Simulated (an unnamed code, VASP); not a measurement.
Timings for BNH3F3: PBE and r²SCAN

The system is a periodic cell of composition BNH3F3. A run at the r²SCAN level (64 atoms, 3×3×3 k mesh) needed 5.7 min in VASP, on one NVIDIA H100 GPU and 4 MPI ranks on an AMD EPYC 7R13 (Zen 3).

Cell: 64 atoms, space group Pbca, edges of 8.005, 9.243 and 8.073 Å, angles of 90°, 9.33 Å³ per atom. Single point with forces, stress and field gradients, run with VASP 6.6.1. Settings: plane waves to 580 eV with PAW (B, F, H, N); a 3×3×3 k mesh; no spin polarisation. r²SCAN took 5.7 min on one NVIDIA H100 GPU and 4 MPI ranks on an AMD EPYC 7R13 (Zen 3). Result: gap 8.49 eV, pressure −2.2 GPa, largest force 0.247 eV/Å.

The time of r²SCAN includes a first step with PBE, which took 2.5 min. A busy host probably lengthened the run of r²SCAN.

Starting cell: 64 atoms, space group Pbca, edges of 8.000, 9.415 and 8.112 Å, angles of 90°, 9.55 Å³ per atom. Relaxation of the atoms, computed with the unnamed code. Further output: populations and field gradients. Settings: plane waves to 420 eV with PAW; a 3×3×3 k mesh; no spin polarisation. PBE result: gap 7.73 eV.

Each step of the r²SCAN run was launched with:
    mpirun -np 4 vasp_std > vasp.out

Each time is the wall time of a single run on a host shared with other jobs, which makes it rough. Other jobs may have used the GPU too. The unnamed code was a development build of December 2026. Gaps are read on the k mesh, which can miss the band edges. Results belong to these settings; their convergence is not shown here.
